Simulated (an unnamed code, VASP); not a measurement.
# What r²SCAN cost for RhSbAs

The system is a crystal of composition RhSbAs. A relaxation of cell and atoms at the r²SCAN+rVV10 level (6 atoms, 6×6×4 k mesh) took 34 min in VASP, with 1 MPI rank on an Intel Xeon.

Starting cell: 6 atoms, space group P6_3/mmc, edges of 4.167, 4.167 and 7.847 Å, angles of 90°, 90° and 120°, 19.66 Å³ per atom. Relaxation of cell and atoms, computed with VASP 6.6.1. Settings: plane waves to 550 eV with PAW (As, Rh_pv, Sb); a 6×6×4 k mesh; no spin polarisation. r²SCAN+rVV10 took 34 min with 1 MPI rank on an Intel Xeon. Result: relaxed volume 20.05 Å³/atom, no gap.

The time of r²SCAN+rVV10 includes a first relaxation with PBE, which took 5.1 min.

Starting cell: 6 atoms, space group P6_3/mmc, edges of 3.894, 3.894 and 9.019 Å, angles of 90°, 90° and 120°, 19.74 Å³ per atom. Relaxation of cell and atoms, computed with the unnamed code. Further output: fields on a grid. Settings: plane waves to 420 eV with PAW; a 6×6×2 k mesh; no spin polarisation; PBEsol. Result: relaxed volume 19.66 Å³/atom, no gap.

Each step of the r²SCAN+rVV10 run was launched with `mpirun -np 1 vasp_std > vasp.out`.

Times are wall-clock times, each measured once on a shared host, where other jobs can slow it. Results belong to these settings; their convergence is not shown here.
